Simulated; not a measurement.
The cost of calculations on C8H8O2

C8H8O2 (SMILES CC(=O)c1ccccc1O) has 18 atoms, and is taken here as neutral and with spin multiplicity 1. A geometry optimisation at the PBE0-D4/def2-TZVP level (358 basis functions) finished in 42 s, on 8 threads of an AMD EPYC 9R14 (Zen 4). Every run below took under a minute.

Neighbour distances at the start: C–O 1.25 to 1.33 Å, C–C 1.39 to 1.51 Å, O–H 1.02 Å, C–H 1.10 to 1.11 Å. Geometry optimisation, run with an electronic-structure code. Settings: def2-TZVP (358 functions). PBE0-D4 took 42 s on 8 threads of an AMD EPYC 9R14 (Zen 4). Result: energy −459.79349 hartree, dipole 3.24 D.

Neighbour distances at the start: C–O 1.23 to 1.33 Å, C–C 1.37 to 1.51 Å, O–H 0.99 Å, C–H 1.08 to 1.09 Å. Geometry optimisation, computed with an electronic-structure code. Settings: def2-SVP (180 functions). PBE-D4 took 7.7 s on 8 threads of an AMD EPYC 9R14 (Zen 4). Result: energy −459.27108 hartree, dipole 2.88 D.

The PBE0-D4/def2-TZVP run was launched with:
    dft run input.yaml --threads 8 --pin off --max-ram 22528MiB --backend cpu --events-out ev --progress --plain --runs-dir out

Each time is the wall time of a single run on a host shared with other jobs, which makes it rough. The times of the program are those of a development build of December 2026. Unless noted, its times include a search for a lower state from other starts. The results hold for the settings shown, and need not be converged.
